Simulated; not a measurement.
# Mo4Al3: results and run times by method

The system is a crystal of composition Mo4Al3. A run at the r²SCAN level (7 atoms, 6×6×6 k mesh) finished in 20 s, on 1 thread of an Intel Xeon at 2.7 GHz. Every run below took under five minutes.

Cell: 7 atoms, space group P6/mmm, edges of 5.003, 5.003 and 4.871 Å, angles of 90°, 90° and 120°, 15.08 Å³ per atom. Single points with forces and stress, computed with an electronic-structure code. Settings: a 6×6×6 k mesh; no spin polarisation. Each run used 1 thread of an Intel Xeon at 2.7 GHz.
- PBE (plane waves to 420 eV with PAW; also bands on a path, DOS, Bader charges and populations): 81 s; no gap, pressure 0.0 GPa, largest force 0.000 eV/Å
- r²SCAN (plane waves to 500 eV with PAW): 20 s; no gap, pressure −2.8 GPa, largest force 0.088 eV/Å

No ratio is drawn from the two times, since the runs differ in settings.

The r²SCAN run was launched with `dft run input.yaml --threads 1 --pin off --max-ram 2560MiB --backend cpu --events-out ev --progress --plain --runs-dir out`.

Each time is the wall time of a single run on a host shared with other jobs, which makes it rough. The times of the program are those of a development build of December 2026. Results belong to these settings; their convergence is not shown here.
